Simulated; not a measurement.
# TlAlCl6 at 3 levels of theory: results, times and hardware

The system is a crystal of composition TlAlCl6. A run at the r²SCAN level (8 atoms, 6×6×6 k mesh) finished in 24 s, on 1 thread of an Intel Xeon 6975P-C (Granite Rapids), building on an earlier run.

Cell: 8 atoms, space group R-3, edges of 6.744 Å, angles of 56°, 24.60 Å³ per atom. Single points, run with an electronic-structure code. Settings: a 6×6×6 k mesh; no spin polarisation. Each one ran with 1 thread of an Intel Xeon 6975P-C (Granite Rapids).

| Method | Basis | Gap (eV) | Pressure (GPa) | Largest force (eV/Å) | Wall time | Notes |
| --- | --- | --- | --- | --- | --- | --- |
| LDA | PAW, 420 eV | 1.18 | −4.2 | 0.148 | 2.3 min | also forces, stress, bands on a path, DOS, Bader charges, populations and fields on a grid |
| PBE | PAW, 420 eV | 1.31 | – | – | 24 s | started from an earlier run; also bands on a path |
| r²SCAN | PAW, 500 eV | 1.60 | – | – | 24 s | started from an earlier run; also analysis of states |

No ratio to PBE is drawn for r²SCAN, since the runs differ in settings.

The r²SCAN run was launched with `dft run input.yaml --threads 1 --pin off --max-ram 2560MiB --backend cpu --events-out ev --progress --plain --runs-dir out`.

Times are wall-clock times, each measured once on a host shared with other jobs, which makes it rough. The program was a development build of December 2026, and later builds may differ in speed. Gaps are read on the k mesh, which can miss the band edges. Results belong to these settings; their convergence is not shown here.
